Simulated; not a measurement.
# The cost of calculations on BeTi7O15

The system is a supercell of composition BeTi7O15. A run at the HSE06 level (23 atoms, 1×1×1 shifted k mesh) finished in 13 s, on 8 threads of an Arm Neoverse V2. Every run below took under a minute.

Cell: 23 atoms, edges of 6.567, 6.567 and 5.927 Å, angles of 90°, 11.11 Å³ per atom. Single points with forces, run with an electronic-structure code. Settings: no spin polarisation. Each one ran with 8 threads of an Arm Neoverse V2.
- PBE (plane waves to 420 eV with PAW (an earlier set); 2×2×2 shifted mesh): 3.5 s; gap 2.67 eV, largest force 0.140 eV/Å
- r²SCAN (plane waves to 500 eV with PAW (an earlier set); 1×1×1 shifted mesh): 2.3 s; gap 3.05 eV, largest force 0.268 eV/Å
- HSE06 (plane waves to 420 eV with PAW (an earlier set); 1×1×1 shifted mesh): 13 s; gap 4.29 eV, largest force 0.743 eV/Å

No ratio to PBE is drawn for r²SCAN or HSE06, since the runs differ in settings.

The HSE06 run was launched with `dft run input.yaml --threads 8 --pin off --max-ram 19783MiB --backend cpu --events-out ev --progress --plain --runs-dir out`.

Each time is the wall time of a single run on a shared host, where other jobs can slow it. The program was a development build of December 2026, and later builds may differ in speed. Gaps lie between the cell's highest filled and lowest empty level on the k mesh. The 1×1×1 mesh is coarse, and a denser one would cost more. The results hold for the settings shown, and need not be converged.
